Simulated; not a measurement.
# Cs2MnS2: results and run times by method

The system is a crystal of composition Cs2MnS2. A run at the r²SCAN level (5 atoms, 6×6×4 k mesh) needed 1.9 min, on 1 thread of an Arm Neoverse V1. Every run below took under five minutes.

Cell: 5 atoms, space group P-3m1, edges of 5.831, 5.831 and 9.828 Å, angles of 90°, 90° and 120°, 57.87 Å³ per atom. Single points with forces, stress and populations, computed with an electronic-structure code. Settings: a 6×6×4 k mesh; spin-polarised. Hardware for each run: 1 thread of an Arm Neoverse V1.
- PBE (plane waves to 420 eV with PAW; also bands on a path, DOS, Bader charges and fields on a grid): 3.6 min; gap 0.65 eV, pressure 0.0 GPa, largest force 0.002 eV/Å, net moment 5.00 μB
- r²SCAN (plane waves to 500 eV with PAW): 1.9 min; gap 1.28 eV, pressure 0.0 GPa, largest force 0.046 eV/Å, net moment 5.00 μB

No cost ratio is given, since the runs differ in settings.

The r²SCAN run was launched with `dft run input.yaml --threads 1 --pin off --max-ram 2560MiB --backend cpu --events-out ev --progress --plain --runs-dir out`.

Times are wall-clock times, each measured once on a host shared with other jobs, which makes it rough. The program was a development build of December 2026, and later builds may differ in speed. With spin, its times can include a search for a lower state. Gaps are read on the k mesh, which can miss the band edges. Some runs may not have reached the lowest state. Results belong to these settings; their convergence is not shown here.
